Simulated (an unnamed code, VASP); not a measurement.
# How long does r²SCAN take for HfH2?

The system is a crystal of composition HfH2. A relaxation of cell and atoms at the r²SCAN level (3 atoms, 11×11×11 k mesh) finished in 23 s in the unnamed code, on 2 threads of an Arm Neoverse V1, building on an earlier run.

Starting cell: 3 atoms, space group Fm-3m, edges of 3.650 Å, angles of 60°, 11.46 Å³ per atom. Relaxation of cell and atoms, run with the unnamed code. Further output: DOS, Bader charges, populations and fields on a grid. Settings: plane waves to 500 eV with PAW; an 11×11×11 k mesh; no spin polarisation; started from an earlier run. r²SCAN took 23 s on 2 threads of an Arm Neoverse V1. Result: relaxed volume 8.67 Å³/atom, no gap.

Starting cell: 3 atoms, space group Fm-3m, edges of 3.253 Å, angles of 60°, 8.11 Å³ per atom. Relaxation of cell and atoms, run with VASP 6.6.1. Settings: plane waves to 500 eV with PAW (H, Hf_pv); an 8×8×8 k mesh; no spin polarisation; PBE. Result: relaxed volume 8.75 Å³/atom, no gap.

The r²SCAN run was launched with `dft run input.yaml --threads 2 --pin off --max-ram 3584MiB --backend cpu --events-out ev --progress --plain --runs-dir out`.

Each time is the wall time of a single run on a host shared with other jobs, which makes it rough. The times of the unnamed code are those of a development build of December 2026. The results hold for the settings shown, and need not be converged.
